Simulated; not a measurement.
# The cost of calculations on Ir2O4

Ir2O4 has 6 atoms, and is taken here as neutral and with spin multiplicity 1. A run at the MP2/def2-TZVP level (204 basis functions) needed 21 s, on 4 threads of an Arm Neoverse V1, building on an earlier run. Every run below took under a minute.

Neighbour distances: Ir–Ir 2.36 Å, Ir–O 1.68 to 1.96 Å, O–O 1.36 Å. Single points, computed with an electronic-structure code. Settings: def2-TZVP (204 functions); no search from other starts; core potential; started from an earlier run. Hardware for each run: 4 threads of an Arm Neoverse V1.

| Method | Energy (hartree) | Correlation energy (hartree) | HOMO–LUMO gap (eV) | Dipole (D) | Wall time | Notes |
| --- | --- | --- | --- | --- | --- | --- |
| LDA | −507.29374 | – | – | – | 1.5 s |  |
| PBE-D4 | −509.48153 | – | – | 0.77 | 3.1 s | also forces |
| r²SCAN-D4 | −509.59700 | – | 0.10 | – | 7.0 s |  |
| PBE0-D4 | −509.25329 | – | 1.51 | – | 6.0 s |  |
| r²SCAN0-D4 | −509.32704 | – | 1.60 | – | 9.0 s |  |
| PBE-QIDH | −508.86724 | – | – | – | 10 s | 4 frozen orbitals |
| MP2 | −508.20224 | −2.02106 | – | – | 21 s | 4 frozen orbitals |

No ratio to PBE-D4 is drawn for the higher levels, since the runs differ in settings.

The MP2 run was launched with `dft run in.yaml --threads 4 --pin off --events-out ev --progress --plain --max-ram 4787MiB`.

Each time is the wall time of a single run on a host shared with other jobs, which makes it rough. The program was a development build of December 2026, and later builds may differ in speed. The results hold for the settings shown, and need not be converged.
